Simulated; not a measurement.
# How long does r²SCAN0 take for InHOBr2?

InHOBr2 has 5 atoms, and is taken here with a charge of −1 and with spin multiplicity 2. A run at the r²SCAN0-D4/x2c-TZVPPall level (201 basis functions) finished in 4.6 min, on 4 threads of an Arm Neoverse V1.

Neighbour distances: In–Br 2.43 to 2.45 Å, In–O 1.96 Å, O–H 0.96 Å. Single points, run with an electronic-structure code. Settings: restricted open-shell. Each one ran with 4 threads of an Arm Neoverse V1.
- B97 (def2-mTZVP, 135 functions; core potential; also forces): 47 s; energy −5414.19955 hartree
- r²SCAN0-D4 (x2c-TZVPPall, 201 functions): 4.6 min; energy −11169.54704 hartree

No ratio is drawn from the two times, since the runs differ in settings.

The r²SCAN0-D4/x2c-TZVPPall run was launched with `dft run in.yaml --threads 4 --pin off --events-out ev --progress --plain --max-ram 10444MiB`.

Each time is the wall time of a single run on a shared host, where other jobs can slow it. The program was a development build of December 2026, and later builds may differ in speed. Unless noted, its times include a search for a lower state from other starts. Results belong to these settings; their convergence is not shown here.
